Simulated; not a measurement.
# CH4AlNS: results and run times by method

CH4AlNS has 8 atoms, and is taken here as neutral and with spin multiplicity 1. A run at the CCSD(T)/def2-TZVPP level (202 basis functions) finished in 27 s, on 2 threads of an Intel Xeon 6975P-C (Granite Rapids). Every run below took under a minute.

Neighbour distances include: C–S 1.82 Å, Al–N 1.83 Å, C–N 1.43 Å, S–H 1.34 Å. Single points, run with an electronic-structure code. Settings: def2-TZVPP (202 functions). Hardware for each run: 2 threads of an Intel Xeon 6975P-C (Granite Rapids).
- PBE-D4: 1.9 s; energy −735.52842 hartree
- r²SCAN-D4: 3.0 s; energy −735.83342 hartree
- B3LYP-D4: 2.5 s; energy −736.00159 hartree
- PBE0-D4: 2.7 s; energy −735.58750 hartree, HOMO–LUMO gap 4.90 eV
- ωB97M-V: 5.5 s; energy −735.87061 hartree
- CCSD(T) (12 frozen orbitals): 27 s; energy −734.84303 hartree, correlation energy −0.69184 hartree

At the same numerical settings on the same kind of machine, r²SCAN-D4 took about 1.5 times as long as PBE-D4, ωB97M-V about 2.9 times and CCSD(T) about 14 times.

The CCSD(T) run was launched with `dft run in.yaml --threads 2 --pin off --events-out ev --progress --plain --max-ram 4352MiB`.

Times are wall-clock times, each measured once on a shared host, where other jobs can slow it. The times of the program are those of a development build of December 2026. Unless noted, its times include a search for a lower state from other starts. Results belong to these settings; their convergence is not shown here.
